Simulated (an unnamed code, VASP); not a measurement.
# How long does HSE06 take for Cs3HSe2O8?

The system is a crystal of composition Cs3HSe2O8. A run at the HSE06 level (14 atoms, 4×4×2 k mesh) finished in 6.9 min in the unnamed code, on 4 threads of an Intel Xeon Platinum 8488C (Sapphire Rapids).

Cell: 14 atoms, space group C2/m, edges of 6.329, 6.329 and 8.445 Å, angles of 108.9°, 108.9° and 60.7°, 19.53 Å³ per atom. Single points with forces, stress, DOS, Bader charges, populations and fields on a grid, run with the unnamed code. Settings: no spin polarisation. Each run used 4 threads of an Intel Xeon Platinum 8488C (Sapphire Rapids).
- r²SCAN (plane waves to 500 eV with PAW (an earlier set); 4×4×4 mesh; also bands on a path): 89 s; gap 4.83 eV, pressure 0.0 GPa, largest force 0.012 eV/Å
- HSE06 (plane waves to 420 eV with PAW (an earlier set); 4×4×2 mesh; also bands on a path): 6.9 min; gap 6.07 eV, pressure −0.4 GPa, largest force 0.451 eV/Å
- PBE0 (plane waves to 420 eV with PAW (an earlier set); 4×4×2 mesh): 3.3 min; gap 6.84 eV, pressure −0.4 GPa, largest force 0.453 eV/Å

No ratio to r²SCAN is drawn for HSE06 or PBE0, since the runs differ in settings.

Starting cell: 14 atoms, space group C2/m, edges of 6.224, 6.224 and 8.321 Å, angles of 70.8°, 70.8° and 60.7°, 18.57 Å³ per atom. Relaxation of cell and atoms, run with VASP 6.6.1. Settings: plane waves to 600 eV with PAW (Cs_sv, H, O, Se); a 4×4×3 k mesh; no spin polarisation. r²SCAN result: relaxed volume 19.41 Å³/atom, gap 4.70 eV.

The HSE06 run was launched with `dft run input.yaml --threads 4 --pin off --max-ram 10240MiB --backend cpu --events-out ev --progress --plain --runs-dir out`.

Each time is the wall time of a single run on a shared host, where other jobs can slow it. The times of the unnamed code are those of a development build of December 2026. Gaps are read on the k mesh, which can miss the band edges. The results hold for the settings shown, and need not be converged.
